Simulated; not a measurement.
# What BLYP and CCSD(T) cost for C2H4ClOSi

C2H4ClOSi (SMILES C=C[Si](O)Cl) has 9 atoms, and is taken here as neutral and with spin multiplicity 2. A run at the CCSD(T)/def2-TZVPP level (233 basis functions) needed 4.3 min, on 4 threads of an AMD EPYC 9R45 (Zen 5). Every run below took under five minutes.

Neighbour distances include: Si–Cl 2.07 Å, Si–O 1.64 Å, Si–C 1.84 Å, C–C 1.33 Å. Single points, computed with an electronic-structure code. Settings: unrestricted. Each one ran with 4 threads of an AMD EPYC 9R45 (Zen 5).

| Method | Basis | Energy (hartree) | Correlation energy (hartree) | Dipole (D) | Wall time | Notes |
| --- | --- | --- | --- | --- | --- | --- |
| BLYP-D4 | def2-TZVPP (233 functions) | −903.62863 | – | – | 1.2 s |  |
| revPBE-D4 | def2-TZVPP (233 functions) | −903.49313 | – | – | 1.2 s |  |
| B97M-V | def2-TZVPP (233 functions) | −903.44707 | – | – | 3.8 s |  |
| r²SCAN-D4 | def2-TZVPP (233 functions) | −903.52706 | – | 1.27 | 2.5 s | also forces |
| HSE06-D4 | def2-TZVPP (233 functions) | −903.19681 | – | – | 2.2 s |  |
| LC-ωPBE | def2-TZVPP (233 functions) | −903.34036 | – | – | 2.0 s |  |
| PBE0-D4 | def2-TZVPP (233 functions) | −903.21924 | – | – | 2.2 s |  |
| B2PLYP | def2-TZVPP (233 functions) | −903.29313 | – | – | 2.6 s | 13 frozen orbitals |
| MP2 | def2-QZVPP (431 functions) | −902.43802 | −0.90619 | – | 21 s | 13 frozen orbitals |
| RPA@PBE | def2-TZVPP (233 functions) | −902.82076 | −1.38081 | – | 2.9 s | 13 frozen orbitals |
| CCSD(T) | def2-TZVPP (233 functions) | −902.42402 | −0.92137 | – | 4.3 min | 13 frozen orbitals |

No ratio to BLYP-D4/def2-TZVPP is drawn for the higher levels, because of different settings or searches for a lower state.

The CCSD(T)/def2-TZVPP run was launched with `dft run in.yaml --threads 4 --pin off --events-out ev --progress --plain --max-ram 10444MiB`.

Times are wall-clock times, each measured once on a shared host, where other jobs can slow it. The times of the program are those of a development build of December 2026. Unless noted, its times include a search for a lower state from other starts. Results belong to these settings; their convergence is not shown here.
